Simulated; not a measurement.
# C9H14O3Ti at 3 levels of theory: results, times and hardware

C9H14O3Ti has 27 atoms, and is taken here with a charge of +1 and with spin multiplicity 2. A run at the B3LYP-D4/def2-SVP level (269 basis functions) took 31 s, on 4 threads of an Arm Neoverse V1, building on an earlier run. Every run below took under a minute.

Neighbour distances include: Ti–O 1.78 to 1.79 Å, Ti–C 2.09 Å, C–O 1.39 Å, C–C 1.40 to 1.41 Å. Single points, run with an electronic-structure code. Settings: def2-SVP (269 functions); unrestricted; no search from other starts. Each run used 4 threads of an Arm Neoverse V1.

| Method | Energy (hartree) | Wall time | Notes |
| --- | --- | --- | --- |
| PBE-D4 | −1424.95324 | 26 s | started from an earlier run |
| B3LYP-D4 | −1425.89065 | 31 s | started from an earlier run |
| PBE0-D4 | −1424.97632 | 44 s |  |

No ratio to PBE-D4 is drawn for B3LYP-D4 or PBE0-D4, because of different settings or a start from an earlier run.

The B3LYP-D4 run was launched with `dft run in.yaml --threads 4 --pin off --events-out ev --progress --plain --max-ram 6963MiB`.

Times are wall-clock times, each measured once on a shared host, where other jobs can slow it. The times of the program are those of a development build of December 2026. Results belong to these settings; their convergence is not shown here.
